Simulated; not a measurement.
# C12H16Hf: results and run times by method

C12H16Hf has 29 atoms, and is taken here as neutral and with spin multiplicity 1. A run at the MP2/def2-SVP level (280 basis functions) finished in 14 s, on 4 threads of an Arm Neoverse V2, building on an earlier run. Every run below took under a minute.

Neighbour distances: Hf–C 2.26 to 2.58 Å, C–C 1.42 to 1.43 Å, C–H 1.10 to 1.11 Å. Single points, run with an electronic-structure code. Settings: no search from other starts; core potential. Each run used 4 threads of an Arm Neoverse V2.

| Method | Basis | Energy (hartree) | Correlation energy (hartree) | HOMO–LUMO gap (eV) | Dipole (D) | Wall time | Notes |
| --- | --- | --- | --- | --- | --- | --- | --- |
| PBE-D4 | def2-TZVP (508 functions) | −514.56698 | – | 3.83 | 1.71 | 19 s | started from an earlier run; also forces |
| r²SCAN-D4 | def2-TZVP (508 functions) | −514.90704 | – | 4.30 | – | 31 s | started from an earlier run |
| B3LYP-D4 | def2-TZVP (508 functions) | −515.20974 | – | 5.50 | – | 33 s | started from an earlier run |
| BHLYP-D4 | def2-TZVP (508 functions) | −514.76491 | – | 7.76 | – | 36 s | started from an earlier run |
| PBE0-D4 | def2-TZVP (508 functions) | −514.59542 | – | 5.91 | – | 34 s | started from an earlier run |
| PBE-QIDH | def2-mTZVP (312 functions) | −514.19709 | – | – | – | 54 s | 12 frozen orbitals; density fitting; also forces |
| MP2 | def2-SVP (280 functions) | −512.78957 | −1.91505 | – | – | 14 s | 12 frozen orbitals; started from an earlier run |

No ratio to PBE-D4/def2-TZVP is drawn for the higher levels, since the runs differ in settings.

The MP2/def2-SVP run was launched with `dft run in.yaml --threads 4 --pin off --events-out ev --progress --plain --max-ram 6963MiB`.

Each time is the wall time of a single run on a shared host, where other jobs can slow it. The program was a development build of December 2026, and later builds may differ in speed. The results hold for the settings shown, and need not be converged.
